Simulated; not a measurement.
# How long does CCSD(T) take for C5H7NO2S?

C5H7NO2S (SMILES COc1csc(OC)n1) has 16 atoms, and is taken here as neutral and with spin multiplicity 1. A run at the CCSD(T)/def2-SVP level (165 basis functions) needed 3.9 min, on 2 threads of an Intel Xeon at 2.5 GHz (Skylake/Cascade Lake). Every run below took under five minutes.

Neighbour distances include: C–S 1.75 Å, C–O 1.33 to 1.43 Å, C–N 1.30 to 1.37 Å, C–C 1.37 Å. Single points, run with an electronic-structure code. Hardware for each run: 2 threads of an Intel Xeon at 2.5 GHz (Skylake/Cascade Lake).
- MP2 (def2-TZVPP, 388 functions; 13 frozen orbitals): 70 s; energy −796.90076 hartree, correlation energy −1.64880 hartree
- CCSD(T) (def2-SVP, 165 functions; 13 frozen orbitals): 3.9 min; energy −796.07893 hartree, correlation energy −1.42812 hartree

No ratio is drawn from the two times, since the runs differ in settings.

Another geometry was used too. Neighbour distances include: C–S 1.73 to 1.75 Å, C–O 1.33 to 1.42 Å, C–N 1.29 to 1.37 Å, C–C 1.36 Å. Single point, run with an electronic-structure code. Settings: def2-SVP (165 functions); no search from other starts. r²SCAN-D4 took 7.8 s on 2 threads of an Intel Xeon at 2.5 GHz (Skylake/Cascade Lake). Result: energy −797.44591 hartree, HOMO–LUMO gap 4.16 eV.

The CCSD(T)/def2-SVP run was launched with `dft run input.yaml --threads 2 --pin off --max-ram 5220MiB --events-out events.jsonl --progress --plain --runs-dir runs`.

Each time is the wall time of a single run on a shared host, where other jobs can slow it. The times of the program are those of a development build of December 2026. Unless noted, its times include a search for a lower state from other starts. The results hold for the settings shown, and need not be converged.
